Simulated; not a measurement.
# What r²SCAN and CCSD(T) cost for C5H9FS

C5H9FS (SMILES FCC1CCCS1) has 16 atoms, and is taken here as neutral and with spin multiplicity 1. A run at the CCSD(T)/def2-SVP level (147 basis functions) needed 30 s, on 4 threads of an Arm Neoverse V1. Every run below took under a minute.

Neighbour distances: C–S 1.83 to 1.84 Å, C–F 1.38 Å, C–C 1.52 to 1.53 Å, C–H 1.10 Å. Single points, run with an electronic-structure code. Each run used 4 threads of an Arm Neoverse V1.
- MP2 (def2-TZVPP, 354 functions; 11 frozen orbitals): 9.6 s; energy −692.95198 hartree, correlation energy −1.27732 hartree
- CCSD(T) (def2-SVP, 147 functions; 11 frozen orbitals): 30 s; energy −692.31573 hartree, correlation energy −1.11809 hartree

No ratio is drawn from the two times, since the runs differ in settings.

Another geometry was used too. Neighbour distances: C–S 1.83 Å, C–F 1.37 Å, C–C 1.52 to 1.53 Å, C–H 1.09 Å. Single point, run with an electronic-structure code. Settings: def2-SVP (147 functions); no search from other starts. r²SCAN-D4 took 2.2 s on 4 threads of an Arm Neoverse V1. Result: energy −693.45069 hartree.

The CCSD(T)/def2-SVP run was launched with `dft run input.yaml --threads 4 --pin off --max-ram 7830MiB --events-out events.jsonl --progress --plain --runs-dir runs`.

Each time is the wall time of a single run on a shared host, where other jobs can slow it. The times of the program are those of a development build of December 2026. Unless noted, its times include a search for a lower state from other starts. The results hold for the settings shown, and need not be converged.
